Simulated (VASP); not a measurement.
How long does r²SCAN take for CaZn3?

The system is a crystal of composition CaZn3. A run at the r²SCAN level (4 atoms, 6×6×6 k mesh) needed 3.2 min in VASP, with 1 MPI rank on an Intel Xeon Platinum 8259CL (Cascade Lake).

Cell: 4 atoms, space group I4/mmm, edges of 4.695 Å, angles of 116.1°, 116.1° and 96.8°, 19.22 Å³ per atom. Single points with forces and stress, computed with VASP 6.6.1. Settings: no spin polarisation.

Method  Basis                    k mesh  Gap (eV)  Pressure (GPa)  Wall time  Hardware
LDA     PAW (Ca_sv, Zn), 500 eV  7×7×7   none      −6.0            81 s       1 MPI rank, AMD EPYC (Zen 5)
PBE     PAW (Ca_sv, Zn), 520 eV  4×4×4   none      −1.0            21 s       1 MPI rank, AMD EPYC 9R45 (Zen 5)
r²SCAN  PAW (Ca_sv, Zn), 520 eV  6×6×6   none      −2.4            3.2 min    1 MPI rank, Intel Xeon Platinum 8259CL (Cascade Lake)

No ratio to PBE is drawn for r²SCAN, since the runs differ in hardware and settings. The time of r²SCAN includes a first step with PBE, which took 44 s.

Each step of the r²SCAN run was launched with:
    mpirun -np 1 vasp_std > vasp.out

Each time is the wall time of a single run on a shared host, where other jobs can slow it. Results belong to these settings; their convergence is not shown here.
